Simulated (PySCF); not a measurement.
# What KT3 and PBE0 cost for C5H8S

C5H8S (SMILES C=CC=CSC) has 14 atoms, and is taken here as neutral and with spin multiplicity 1. A TDDFT calculation at the PBE0/def2-SVPD level (191 basis functions) needed 25 s in PySCF, on 1 thread of an Intel Xeon Platinum 8488C (Sapphire Rapids).

Neighbour distances: C–S 1.75 to 1.82 Å, C–C 1.33 to 1.44 Å, C–H 1.08 to 1.09 Å. TDDFT calculations with polarisability, run with PySCF 2.14.0 (with in-house routines). Settings: density fitting. Hardware for each run: 1 thread of an Intel Xeon Platinum 8488C (Sapphire Rapids).

| Method | Basis | Lowest singlet excitation (eV) | HOMO–LUMO gap (eV) | Wall time | Notes |
| --- | --- | --- | --- | --- | --- |
| KT3 | 6-31G (74 functions) | 4.73 | 3.46 | 8.9 s | 1 singlet and 2 triplets; Tamm–Dancoff |
| PBE0 | def2-SVPD (191 functions) | 4.49 | 4.98 | 25 s | 6 singlets and 2 triplets |

No ratio is drawn from the two times, since the runs differ in settings.

Each time is the wall time of a single run on a host shared with other jobs, which makes it rough. Results belong to these settings; their convergence is not shown here.
